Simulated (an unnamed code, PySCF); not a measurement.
What CCSD(T) cost for C3H10NP

C3H10NP (SMILES CP(C)(C)=N) has 15 atoms, and is taken here as neutral and with spin multiplicity 1. A run at the CCSD(T)/def2-TZVPP level (306 basis functions) took 5.7 min in the unnamed code, on 4 threads of an Intel Xeon. Every run below took under ten minutes.

Neighbour distances: P–N 1.56 Å, C–P 1.80 to 1.82 Å, N–H 1.01 Å, C–H 1.09 Å. Single points, run with the unnamed code. Each run used 4 threads of an Intel Xeon.

Method     Basis                       Energy (hartree)  Correlation energy (hartree)  HOMO–LUMO gap (eV)  Dipole (D)  Wall time  Notes
BLYP-D4    def2-TZVPP (306 functions)  −516.45881        –                             4.60                –           4.3 s
revPBE-D4  def2-TZVPP (306 functions)  −516.45163        –                             4.77                –           3.5 s
B97M-V     def2-TZVPP (306 functions)  −516.44625        –                             5.15                –           12 s
r²SCAN-D4  def2-TZVPP (306 functions)  −516.40880        –                             5.71                3.45        7.5 s      also forces
BHLYP-D4   def2-TZVPP (306 functions)  −516.43350        –                             8.56                –           4.1 s
HSE06-D4   def2-TZVPP (306 functions)  −516.18446        –                             6.03                –           4.8 s
PBE0-D4    def2-TZVPP (306 functions)  −516.20297        –                             6.80                –           4.7 s
PBE-QIDH   def2-TZVPP (306 functions)  −516.08721        –                             –                   –           8.5 s      9 frozen orbitals
MP2        def2-QZVPP (598 functions)  −515.69340        −0.97240                      –                   –           42 s       9 frozen orbitals
RPA@PBE    def2-TZVPP (306 functions)  −516.17069        −1.52691                      –                   –           12 s       9 frozen orbitals
CCSD(T)    def2-TZVPP (306 functions)  −515.70286        −1.00171                      –                   –           5.7 min    9 frozen orbitals

On like hardware and at like settings, PBE-QIDH/def2-TZVPP took about 2.0 times as long as BLYP-D4/def2-TZVPP, RPA@PBE/def2-TZVPP about 2.7 times and CCSD(T)/def2-TZVPP about 80 times. No ratio to BLYP-D4/def2-TZVPP is drawn for r²SCAN-D4/def2-TZVPP or MP2/def2-QZVPP, since the runs differ in settings.

Another geometry was used too. Neighbour distances: P–N 1.57 Å, C–P 1.81 to 1.84 Å, N–H 1.02 Å, C–H 1.10 Å. NMR calculations, run with PySCF 2.14.0 (with in-house routines). Settings: pcSseg-1 (142 functions); density fitting. Each run used 1 thread of an Arm Neoverse V1.

Method  Mean C shielding (ppm)  Mean H shielding (ppm)  HOMO–LUMO gap (eV)
PBE     157.8                   30.15                   4.77
PBE0    162.8                   30.27                   6.87

The CCSD(T)/def2-TZVPP run was launched with:
    dft run in.yaml --threads 4 --pin off --events-out ev --progress --plain --max-ram 10444MiB

Each time is the wall time of a single run on a host shared with other jobs, which makes it rough. The unnamed code was a development build of December 2026, and later builds may differ in speed. Unless noted, its times include a search for a lower state from other starts. The results hold for the settings shown, and need not be converged.
